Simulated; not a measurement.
# What HF and r²SCAN cost for BSi2PH8

BSi2PH8 (SMILES [SiH3]BP[SiH3]) has 12 atoms, and is taken here as neutral and with spin multiplicity 1. A run at the r²SCAN-D4/def2-SVP level (108 basis functions) finished in 1.0 s, on 2 threads of an Intel Xeon 6975P-C (Granite Rapids). Every run below took under ten seconds.

Neighbour distances include: Si–P 2.22 Å, B–P 1.83 Å, B–Si 1.96 Å, P–H 1.38 Å. Single points, run with an electronic-structure code. Each one ran with 2 threads of an Intel Xeon 6975P-C (Granite Rapids).
- r²SCAN-D4 (def2-SVP, 108 functions; no search from other starts): 1.0 s; energy −949.55711 hartree, HOMO–LUMO gap 3.79 eV
- HF (STO-3G, 40 functions): 0.12 s; energy −937.15258 hartree

No ratio is drawn from the two times, since the runs differ in settings.

The r²SCAN-D4/def2-SVP run was launched with `dft run input.yaml --threads 2 --pin off --max-ram 4350MiB --events-out events.jsonl --progress --plain --runs-dir runs`.

Each time is the wall time of a single run on a host shared with other jobs, which makes it rough. The program was a development build of December 2026, and later builds may differ in speed. Unless noted, its times include a search for a lower state from other starts. The results hold for the settings shown, and need not be converged.
